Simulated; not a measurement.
# C3H2SZn: results and run times by method

C3H2SZn has 7 atoms, and is taken here as neutral and with spin multiplicity 1. A run at the r²SCAN-D4/def2-SVP level (101 basis functions) took 3.6 s, on 2 threads of an Intel Xeon at 2.5 GHz (Skylake/Cascade Lake).

Neighbour distances: Zn–C 2.16 Å, C–S 1.56 Å, C–C 1.20 Å, C–H 1.05 Å. No bond of normal length joins CSZn and C2H2, which come within 2.91 Å. Single points, computed with an electronic-structure code. Each run used 2 threads of an Intel Xeon at 2.5 GHz (Skylake/Cascade Lake).

| Method | Basis | Energy (hartree) | HOMO–LUMO gap (eV) | Wall time | Notes |
| --- | --- | --- | --- | --- | --- |
| r²SCAN-D4 | def2-SVP (101 functions) | −2292.34041 | 1.61 | 3.6 s | no search from other starts |
| HF | STO-3G (44 functions) | −2263.52705 | – | 7.5 s |  |

No cost ratio is given, since the runs differ in settings.

The r²SCAN-D4/def2-SVP run was launched with `dft run input.yaml --threads 2 --pin off --max-ram 4350MiB --events-out events.jsonl --progress --plain --runs-dir runs`.

Each time is the wall time of a single run on a shared host, where other jobs can slow it. The program was a development build of December 2026, and later builds may differ in speed. Unless noted, its times include a search for a lower state from other starts. Results belong to these settings; their convergence is not shown here.
